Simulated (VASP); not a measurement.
YbB2: results and run times by method

The system is a crystal of composition YbB2. A relaxation of cell and atoms at the r²SCAN level (3 atoms, 9×9×7 k mesh) took 29 min in VASP, with 1 MPI rank on an Intel Xeon.

Starting cell: 3 atoms, space group P6/mmm, edges of 3.250, 3.250 and 3.732 Å, angles of 90°, 90° and 120°, 11.38 Å³ per atom. Relaxations of cell and atoms, computed with VASP 6.6.1. Settings: plane waves to 600 eV with PAW (B, Yb); no spin polarisation. Each run used 1 MPI rank on an Intel Xeon.

Method  k mesh    Relaxed volume (Å³/atom)  Gap (eV)  Wall time
PBE     14×14×10  11.61                     none      21 min
PBEsol  14×14×10  11.24                     none      17 min
r²SCAN  9×9×7     11.57                     none      29 min

No ratio to PBE is drawn for r²SCAN, since the runs differ in settings. The time of r²SCAN includes a first step with PBE, which took 2.2 min.

Each step of the r²SCAN run was launched with:
    mpirun -np 1 vasp_std > vasp.out

Each time is the wall time of a single run on a host shared with other jobs, which makes it rough. Results belong to these settings; their convergence is not shown here.
